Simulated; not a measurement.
What PBE and CCSD(T) cost for Cu2Sn2

Cu2Sn2 has 4 atoms, and is taken here with a charge of +1 and with spin multiplicity 4, which need not be its ground state. A run at the CCSD(T)/def2-SVP level (114 basis functions) finished in 71 s, on 4 threads of an Arm Neoverse V1, building on an earlier run.

Neighbour distances: Sn–Sn 3.36 Å, Cu–Sn 2.69 Å, Cu–Cu 2.29 Å. Single points, computed with an electronic-structure code. Settings: unrestricted; no search from other starts. Each run used 4 threads of an Arm Neoverse V1.

Method     Basis                      Energy (hartree)  Correlation energy (hartree)  Wall time  Notes
PBE-D4     def2-TZVP (190 functions)  −3709.00359       –                             5.5 s      core potential; started from an earlier run
revPBE-D4  def2-TZVP (190 functions)  −3709.39250       –                             6.0 s      core potential; started from an earlier run
r²SCAN-D4  def2-TZVP (190 functions)  −3709.60654       –                             29 s       core potential; started from an earlier run
HF         STO-3G (90 functions)      −15167.51780      –                             33 s
LC-ωPBE    def2-TZVP (190 functions)  −3709.05815       –                             18 s       core potential; started from an earlier run
PBE0-D4    def2-TZVP (190 functions)  −3708.98996       –                             13 s       core potential; started from an earlier run
MP2        def2-TZVP (190 functions)  −3705.81632       −1.42932                      24 s       26 frozen orbitals; core potential; started from an earlier run
CCSD(T)    def2-SVP (114 functions)   −3704.69504       −0.77451                      71 s       26 frozen orbitals; core potential; started from an earlier run

No ratio to PBE-D4/def2-TZVP is drawn for the higher levels, because of different settings or a start from an earlier run. ⟨S²⟩ of the unrestricted determinant reaches 6.24, against 3.75 for a pure spin state. The T1 diagnostic reaches 0.062, so coupled cluster is less dependable here than usual.

The CCSD(T)/def2-SVP run was launched with:
    dft run in.yaml --threads 4 --pin off --events-out ev --progress --plain --max-ram 4787MiB

Times are wall-clock times, each measured once on a host shared with other jobs, which makes it rough. The times of the program are those of a development build of December 2026. Results belong to these settings; their convergence is not shown here.
